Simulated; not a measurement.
# Cd4SeS3: results and run times by method

The system is a crystal of composition Cd4SeS3. A run at the r²SCAN level (8 atoms, 6×6×4 k mesh) needed 53 s, on 4 threads of an Arm Neoverse V2, building on an earlier run. Every run below took under a minute.

Cell: 8 atoms, space group P-4m2, edges of 4.242, 4.242 and 11.961 Å, angles of 90°, 26.90 Å³ per atom. Single points, computed with an electronic-structure code. Settings: no spin polarisation. Hardware for each run: 4 threads of an Arm Neoverse V2.
- PBE (plane waves to 420 eV with PAW; 4×4×2 mesh; also forces and stress): 2.9 s; gap 0.84 eV, pressure 0.1 GPa
- r²SCAN (plane waves to 500 eV with PAW; 6×6×4 mesh; started from an earlier run; also bands on a path): 53 s; gap 1.29 eV

No cost ratio is given, since the runs differ in settings.

The r²SCAN run was launched with `dft run input.yaml --threads 4 --pin off --max-ram 8192MiB --backend cpu --events-out ev --progress --plain --runs-dir out`.

Each time is the wall time of a single run on a host shared with other jobs, which makes it rough. The program was a development build of December 2026, and later builds may differ in speed. Gaps are read on the k mesh, which can miss the band edges. The results hold for the settings shown, and need not be converged.
